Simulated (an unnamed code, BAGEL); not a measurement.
# How long does revPBE0 take for C2Cl2F2?

C2Cl2F2 (SMILES FC(Cl)=C(F)Cl) has 6 atoms, and is taken here as neutral and with spin multiplicity 3, which need not be its ground state. A run at the revPBE0-D4/6-31G* level (92 basis functions) needed 2.5 s in the unnamed code, on 4 threads of an Arm Neoverse V2. Every run below took under a minute.

Neighbour distances: C–Cl 1.69 Å, C–F 1.32 Å, C–C 1.33 Å. Single point, computed with the unnamed code. Settings: 6-31G* (92 functions); unrestricted. revPBE0-D4 took 2.5 s on 4 threads of an Arm Neoverse V2. Result: energy −1195.78750 hartree.

Neighbour distances: C–Cl 1.69 Å, C–F 1.32 Å, C–C 1.33 Å. Single point, run with BAGEL 1.2.2. Settings: cc-pVDZ (92 functions); restricted open-shell; density fitting with qzvpp-jkfit. HF took 12 s on 1 thread of an Arm Neoverse V2. Result: energy −1193.27905 hartree, dipole 1.02 D.

The revPBE0-D4/6-31G* run was launched with `dft run in.yaml --threads 4 --pin off --events-out ev --progress --plain --max-ram 10444MiB`.

Times are wall-clock times, each measured once on a host shared with other jobs, which makes it rough. The times of the unnamed code are those of a development build of December 2026. Unless noted, its times include a search for a lower state from other starts. Results belong to these settings; their convergence is not shown here.
